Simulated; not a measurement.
# Timings for Ti3Si2Br: PBE and r²SCAN

The system is a crystal of composition Ti3Si2Br. A run at the r²SCAN level (12 atoms, 6×8×4 k mesh) needed 5.3 min, on 1 thread of an Intel Xeon Platinum 8375C (Ice Lake). Every run below took under ten minutes.

Cell: 12 atoms, space group P2_1/m, edges of 6.738, 3.606 and 10.129 Å, angles of 90°, 96.1° and 90°, 20.40 Å³ per atom. Single points with forces, stress, bands on a path, DOS and populations, run with an electronic-structure code. Settings: a 6×8×4 k mesh; no spin polarisation. Each run used 1 thread of an Intel Xeon Platinum 8375C (Ice Lake).
- PBE (plane waves to 420 eV with PAW): 3.0 min; no gap, pressure 0.0 GPa, largest force 0.006 eV/Å
- r²SCAN (plane waves to 500 eV with PAW; also fields on a grid): 5.3 min; no gap, pressure −1.2 GPa, largest force 0.151 eV/Å

No ratio is drawn from the two times, since the runs differ in settings.

The r²SCAN run was launched with `dft run input.yaml --threads 1 --pin off --max-ram 2560MiB --backend cpu --events-out ev --progress --plain --runs-dir out`.

Each time is the wall time of a single run on a host shared with other jobs, which makes it rough. The times of the program are those of a development build of December 2026. The results hold for the settings shown, and need not be converged.
